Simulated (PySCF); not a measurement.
# How long does TPSSh take for LuH2O?

LuH2O has 4 atoms, and is taken here with a charge of +3 and with spin multiplicity 1. A run at the TPSSh level (105 basis functions) needed 5.9 s in PySCF, on 2 threads of an Arm Neoverse V1, building on an earlier run. Every run below took under ten seconds.

Neighbour distances: Lu–O 2.07 Å, O–H 1.02 Å. Single points with forces, computed with PySCF 2.14.0. Settings: Lu def2-SVP with ECP28, O def2-SVP, H def2-SVP (105 functions); density fitting; started from an earlier run. Hardware for each run: 2 threads of an Arm Neoverse V1.
- BP86: 4.8 s; energy −1311.79557 hartree, HOMO–LUMO gap 5.33 eV
- r²SCAN: 6.3 s; energy −1310.52793 hartree, HOMO–LUMO gap 5.98 eV
- HF: 2.9 s; energy −1307.12028 hartree, HOMO–LUMO gap 15.46 eV
- TPSSh: 5.9 s; energy −1311.05445 hartree, HOMO–LUMO gap 6.50 eV

No ratio to BP86 is drawn for r²SCAN or TPSSh, because of a start from an earlier run.

The TPSSh run was launched with `OMP_NUM_THREADS=2 python run.py`.

Times are wall-clock times, each measured once on a shared host, where other jobs can slow it. Results belong to these settings; their convergence is not shown here.
